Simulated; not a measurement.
CAlBrO: results and run times by method

CAlBrO (SMILES O=[C-][Al][Br]) has 4 atoms, and is taken here with a charge of −1 and with spin multiplicity 2. A run at the CCSD(T)/def2-SVPD level (108 basis functions) took 20 s, on 2 threads of an Arm Neoverse V2. Every run below took under a minute.

Neighbour distances: Al–Br 2.50 Å, Al–C 2.02 Å, C–O 1.17 Å. Single points, run with an electronic-structure code. Settings: unrestricted. Each run used 2 threads of an Arm Neoverse V2.

Method   Basis                        Energy (hartree)  Correlation energy (hartree)  Wall time  Notes
PBE0     def2-TZVPD (177 functions)   −2929.51017       –                             9.6 s      also forces
MP2      def2-TZVPPD (182 functions)  −2927.89850       −0.70919                      27 s       16 frozen orbitals
CCSD(T)  def2-SVPD (108 functions)    −2927.30341       −0.64074                      20 s       16 frozen orbitals

No ratio to PBE0/def2-TZVPD is drawn for MP2/def2-TZVPPD or CCSD(T)/def2-SVPD, since the runs differ in settings.

Another geometry was used too. Neighbour distances: Al–Br 2.43 Å, Al–C 1.93 Å, C–O 1.23 Å. Single point, computed with an electronic-structure code. Settings: def2-SVPD (108 functions); unrestricted; no search from other starts. r²SCAN-D4 took 4.8 s on 2 threads of an Arm Neoverse V2. Result: energy −2929.42570 hartree.

The CCSD(T)/def2-SVPD run was launched with:
    dft run input.yaml --threads 2 --pin off --max-ram 4350MiB --events-out events.jsonl --progress --plain --runs-dir runs

Each time is the wall time of a single run on a shared host, where other jobs can slow it. The program was a development build of December 2026, and later builds may differ in speed. Unless noted, its times include a search for a lower state from other starts. Results belong to these settings; their convergence is not shown here.
